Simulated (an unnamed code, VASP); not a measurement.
# The cost of calculations on LiNH4SO4

The system is a periodic cell of composition LiNH4SO4. A run at the r²SCAN level (44 atoms, 3×3×5 k mesh) took 3.7 min in the unnamed code, on 1 thread of an Arm Neoverse V2.

Cell: 44 atoms, space group Pna2_1, edges of 8.887, 9.309 and 5.307 Å, angles of 90°, 9.98 Å³ per atom. Single points with forces, stress, populations and field gradients, run with the unnamed code. Settings: a 3×3×5 k mesh; no spin polarisation. Each run used 1 thread of an Arm Neoverse V2.
- PBE (plane waves to 420 eV with PAW): 2.1 min; gap 5.22 eV, pressure 0.7 GPa, largest force 0.278 eV/Å
- r²SCAN (plane waves to 500 eV with PAW): 3.7 min; gap 5.76 eV, pressure −3.4 GPa, largest force 0.493 eV/Å

No cost ratio is given, since the runs differ in settings.

The cell is the same as above. Single point with forces, stress and field gradients, run with VASP 6.6.1. Settings: plane waves to 720 eV with PAW (H, Li_sv, N, O, S); a 3×3×5 k mesh; no spin polarisation. r²SCAN result: gap 5.78 eV, pressure −4.2 GPa, largest force 0.647 eV/Å.

The forces show that the atoms are well away from equilibrium.

The r²SCAN (unnamed code) run was launched with `dft run input.yaml --threads 1 --pin off --max-ram 2560MiB --backend cpu --events-out ev --progress --plain --runs-dir out`.

Each time is the wall time of a single run on a host shared with other jobs, which makes it rough. The times of the unnamed code are those of a development build of December 2026. Gaps are read on the k mesh, which can miss the band edges. Results belong to these settings; their convergence is not shown here.
